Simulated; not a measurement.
# The cost of calculations on C3H6CuF3S

C3H6CuF3S has 14 atoms, and is taken here with a charge of +1 and with spin multiplicity 2. A run at the PBE0-D4/def2-TZVP level (304 basis functions) needed 29 s, on 4 threads of an Arm Neoverse V2. Every run below took under five minutes.

Neighbour distances include: Cu–S 2.23 Å, Cu–C 1.94 Å, C–S 1.83 Å, C–F 1.38 Å. Single points, computed with an electronic-structure code. Settings: def2-TZVP (304 functions); unrestricted; no search from other starts. Hardware for each run: 4 threads of an Arm Neoverse V2.

| Method | Energy (hartree) | Wall time | Notes |
| --- | --- | --- | --- |
| PBE-D4 | −2455.25768 | 12 s | started from an earlier run |
| BHLYP-D4 | −2455.83317 | 97 s | started from an earlier run |
| PBE0-D4 | −2455.28156 | 29 s |  |

No ratio to PBE-D4 is drawn for BHLYP-D4 or PBE0-D4, because of different settings or a start from an earlier run.

The PBE0-D4 run was launched with `dft run in.yaml --threads 4 --pin off --events-out ev --progress --plain --max-ram 4787MiB`.

Each time is the wall time of a single run on a host shared with other jobs, which makes it rough. The program was a development build of December 2026, and later builds may differ in speed. The results hold for the settings shown, and need not be converged.
